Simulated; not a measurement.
# What r²SCAN and CCSD(T) cost for C6H13F

C6H13F (SMILES CC(C)C(C)(C)F) has 20 atoms, and is taken here as neutral and with spin multiplicity 1. A run at the CCSD(T)/def2-SVP level (163 basis functions) finished in 63 s, on 4 threads of an Arm Neoverse V1.

Neighbour distances: C–F 1.40 Å, C–C 1.52 to 1.54 Å, C–H 1.10 to 1.11 Å. Single points, run with an electronic-structure code. Hardware for each run: 4 threads of an Arm Neoverse V1.

| Method | Basis | Energy (hartree) | Correlation energy (hartree) | HOMO–LUMO gap (eV) | Dipole (D) | Wall time | Notes |
| --- | --- | --- | --- | --- | --- | --- | --- |
| PBE0 | def2-SVPD (247 functions) | −335.71164 | – | 9.34 | 1.82 | 8.1 s | also forces |
| MP2 | def2-TZVPP (399 functions) | −335.66606 | −1.30994 | – | – | 14 s | 7 frozen orbitals |
| CCSD(T) | def2-SVP (163 functions) | −335.14886 | −1.17055 | – | – | 63 s | 7 frozen orbitals |

No ratio to PBE0/def2-SVPD is drawn for MP2/def2-TZVPP or CCSD(T)/def2-SVP, since the runs differ in settings.

Another geometry was used too. Neighbour distances: C–F 1.40 Å, C–C 1.52 to 1.54 Å, C–H 1.09 to 1.10 Å. Single point, computed with an electronic-structure code. Settings: def2-SVP (163 functions); no search from other starts. r²SCAN-D4 took 2.4 s on 4 threads of an Arm Neoverse V1. Result: energy −335.88018 hartree.

The CCSD(T)/def2-SVP run was launched with `dft run input.yaml --threads 4 --pin off --max-ram 7830MiB --events-out events.jsonl --progress --plain --runs-dir runs`.

Each time is the wall time of a single run on a shared host, where other jobs can slow it. The program was a development build of December 2026, and later builds may differ in speed. Unless noted, its times include a search for a lower state from other starts. Results belong to these settings; their convergence is not shown here.
